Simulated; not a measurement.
# CH3ClF2Si2: results and run times by method

CH3ClF2Si2 (SMILES F[Si](F)=C[SiH2]Cl) has 9 atoms, and is taken here as neutral and with spin multiplicity 1. A run at the r²SCAN-D4/def2-SVP level (111 basis functions) took 2.4 s, on 2 threads of an Intel Xeon Platinum 8488C (Sapphire Rapids). Every run below took under ten seconds.

Neighbour distances include: Si–Cl 2.03 Å, Si–F 1.59 Å, Si–C 1.75 to 1.87 Å, Si–H 1.46 to 1.47 Å. Single points, run with an electronic-structure code. Hardware for each run: 2 threads of an Intel Xeon Platinum 8488C (Sapphire Rapids).
- r²SCAN-D4 (def2-SVP, 111 functions; no search from other starts): 2.4 s; energy −1278.19314 hartree, HOMO–LUMO gap 4.33 eV
- HF (STO-3G, 45 functions): 0.28 s; energy −1261.02058 hartree

No ratio is drawn from the two times, since the runs differ in settings.

The r²SCAN-D4/def2-SVP run was launched with `dft run input.yaml --threads 2 --pin off --max-ram 4350MiB --events-out events.jsonl --progress --plain --runs-dir runs`.

Each time is the wall time of a single run on a shared host, where other jobs can slow it. The program was a development build of December 2026, and later builds may differ in speed. Unless noted, its times include a search for a lower state from other starts. The results hold for the settings shown, and need not be converged.
